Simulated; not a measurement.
# The cost of calculations on CH2MgSi

CH2MgSi (SMILES [CH]1=[Si+][MgH-]1) has 5 atoms, and is taken here as neutral and with spin multiplicity 3, which need not be its ground state. A run at the PBE0/def2-TZVPD level (133 basis functions) took 12 s, on 2 threads of an Arm Neoverse V1. Every run below took under a minute.

Neighbour distances include: Mg–Si 3.05 Å, Si–C 1.81 Å, Mg–C 2.14 Å, Mg–H 1.74 Å. Single points, computed with an electronic-structure code. Settings: unrestricted. Each one ran with 2 threads of an Arm Neoverse V1.
- r²SCAN-D4 (def2-SVP, 60 functions; no search from other starts): 2.1 s; energy −528.42822 hartree
- HF (STO-3G, 25 functions): 0.26 s; energy −521.06435 hartree

No ratio is drawn from the two times, since the runs differ in settings.

Another geometry was used too. Neighbour distances include: Mg–Si 2.76 Å, Si–C 1.65 Å, Mg–C 2.14 Å, Mg–H 1.70 Å. Single point, computed with an electronic-structure code. Settings: def2-TZVPD (133 functions); unrestricted. PBE0 took 12 s on 2 threads of an Arm Neoverse V1. Result: energy −528.43819 hartree.

The PBE0/def2-TZVPD run was launched with `dft run input.yaml --threads 2 --pin off --max-ram 4350MiB --events-out events.jsonl --progress --plain --runs-dir runs`.

Each time is the wall time of a single run on a host shared with other jobs, which makes it rough. The program was a development build of December 2026, and later builds may differ in speed. Unless noted, its times include a search for a lower state from other starts. Results belong to these settings; their convergence is not shown here.
